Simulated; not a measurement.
# The cost of calculations on Al5As5

Al5As5 has 10 atoms, and is taken here as neutral and with spin multiplicity 1. A run at the PBE0-D4/def2-SVP level (250 basis functions) needed 9.5 s, on 4 threads of an Intel Xeon Platinum 8488C (Sapphire Rapids).

Neighbour distances: Al–As 2.29 to 2.34 Å, Al–Al 2.79 to 2.89 Å. Single points, run with an electronic-structure code. Settings: def2-SVP (250 functions); no search from other starts. Each run used 4 threads of an Intel Xeon Platinum 8488C (Sapphire Rapids).
- PBE-D4 (started from an earlier run): 4.0 s; energy −12387.70216 hartree, HOMO–LUMO gap 0.54 eV
- PBE0-D4: 9.5 s; energy −12388.11481 hartree, HOMO–LUMO gap 1.76 eV

No ratio is drawn from the two times, since the runs differ in settings.

The PBE0-D4 run was launched with `dft run in.yaml --threads 4 --pin off --events-out ev --progress --plain --max-ram 6963MiB`.

Times are wall-clock times, each measured once on a host shared with other jobs, which makes it rough. The times of the program are those of a development build of December 2026. The results hold for the settings shown, and need not be converged.
